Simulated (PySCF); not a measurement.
# CH2NO: results and run times by method

CH2NO (SMILES [NH+]#CO) has 5 atoms, and is taken here with a charge of +1 and with spin multiplicity 1. A run at the CCSD(T)/ma-def2-TZVP level (117 basis functions) took 53 s in PySCF, on 1 thread of an Arm Neoverse V1. Every run below took under a minute.

Neighbour distances: C–O 1.23 Å, C–N 1.15 Å, O–H 0.98 Å, N–H 1.02 Å. Single points, computed with PySCF 2.14.0 (with in-house routines). Hardware for each run: 1 thread of an Arm Neoverse V1.
- HF (ma-def2-TZVP, 117 functions; density fitting): 0.45 s; energy −168.10136 hartree, HOMO–LUMO gap 17.23 eV
- ωB97X-D3(BJ) (def2-TZVP, 105 functions; density fitting): 1.3 s; energy −169.05074 hartree, HOMO–LUMO gap 15.17 eV
- MP2 (ma-def2-TZVP, 117 functions; 3 frozen orbitals): 2.5 s; energy −168.66360 hartree, correlation energy −0.56217 hartree
- CCSD(T) (ma-def2-TZVP, 117 functions; 3 frozen orbitals): 53 s; energy −168.69368 hartree, correlation energy −0.59225 hartree

No ratio to HF/ma-def2-TZVP is drawn for ωB97X-D3(BJ)/def2-TZVP, MP2/ma-def2-TZVP or CCSD(T)/ma-def2-TZVP, since the runs differ in settings. MP2/ma-def2-TZVP gives 95 % of the correlation energy of CCSD(T)/ma-def2-TZVP.

Neighbour distances: C–O 1.23 Å, C–N 1.15 Å, O–H 0.98 Å, N–H 1.02 Å. Single points, computed with PySCF 2.14.0 (with in-house routines). Settings: def2-TZVP (105 functions); density fitting. Hardware for each run: 1 thread of an Intel Xeon 6985P-C.
- PBE-D3(BJ): 1.8 s; energy −168.83210 hartree, HOMO–LUMO gap 7.49 eV
- TPSS-D3(BJ): 2.9 s; energy −169.03936 hartree, HOMO–LUMO gap 7.76 eV

No ratio is drawn from the two times, since the runs differ in settings.

Times are wall-clock times, each measured once on a shared host, where other jobs can slow it. The results hold for the settings shown, and need not be converged.
